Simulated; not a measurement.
# Timings for AlSnH4OCl: HF and r²SCAN

AlSnH4OCl has 8 atoms, and is taken here with a charge of +1 and with spin multiplicity 2. A run at the r²SCAN-D4/def2-SVP level (96 basis functions) needed 3.9 s, on 2 threads of an Intel Xeon Platinum 8259CL (Cascade Lake). Every run below took under ten seconds.

Neighbour distances include: Sn–Cl 2.43 Å, Al–Cl 2.20 Å, Al–O 1.62 Å, Sn–H 1.93 Å. Single points, computed with an electronic-structure code. Settings: unrestricted. Each run used 2 threads of an Intel Xeon Platinum 8259CL (Cascade Lake).

| Method | Basis | Energy (hartree) | Wall time | Notes |
| --- | --- | --- | --- | --- |
| r²SCAN-D4 | def2-SVP (96 functions) | −994.00057 | 3.9 s | no search from other starts; core potential |
| HF | STO-3G (54 functions) | −6732.90371 | 7.5 s |  |

No ratio is drawn from the two times, since the runs differ in settings. ⟨S²⟩ of the unrestricted determinant reaches 0.99, against 0.75 for a pure spin state.

The r²SCAN-D4/def2-SVP run was launched with `dft run input.yaml --threads 2 --pin off --max-ram 4350MiB --events-out events.jsonl --progress --plain --runs-dir runs`.

Times are wall-clock times, each measured once on a shared host, where other jobs can slow it. The program was a development build of December 2026, and later builds may differ in speed. Unless noted, its times include a search for a lower state from other starts. The results hold for the settings shown, and need not be converged.
